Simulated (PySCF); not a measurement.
# How long does B3LYP take for C3H5ClSeSi?

C3H5ClSeSi (SMILES Cl[SiH2][Se]C1C=C1) has 11 atoms, and is taken here as neutral and with spin multiplicity 1. An NMR calculation at the B3LYP/pcSseg-1 level (165 basis functions) took 21 s in PySCF, on 1 thread of an Arm Neoverse V1. Every run below took under a minute.

Neighbour distances include: Si–Se 2.25 Å, C–Se 1.99 Å, Si–Cl 2.08 Å, C–C 1.30 to 1.48 Å. NMR calculations, run with PySCF 2.14.0 (with in-house routines). Settings: pcSseg-1 (165 functions); density fitting.
- KT3: 28 s on 1 thread of an Arm Neoverse V1; mean C shielding 95.0 ppm, mean H shielding 25.16 ppm, HOMO–LUMO gap 4.23 eV
- PBE: 29 s on 1 thread of an Arm Neoverse V1; mean C shielding 86.1 ppm, mean H shielding 24.88 ppm, HOMO–LUMO gap 4.08 eV
- B3LYP: 21 s on 1 thread of an Arm Neoverse V1; mean C shielding 85.4 ppm, mean H shielding 25.20 ppm, HOMO–LUMO gap 5.82 eV
- PBE0: 16 s on 1 thread of an Arm Neoverse V2; mean C shielding 91.1 ppm, mean H shielding 25.02 ppm, HOMO–LUMO gap 6.30 eV

With matching settings and hardware, B3LYP took about 0.73 times as long as PBE. A ratio under one can come from fewer iterations or a quieter host. No ratio to PBE is drawn for PBE0, since the runs differ in hardware.

Each time is the wall time of a single run on a host shared with other jobs, which makes it rough. The results hold for the settings shown, and need not be converged.
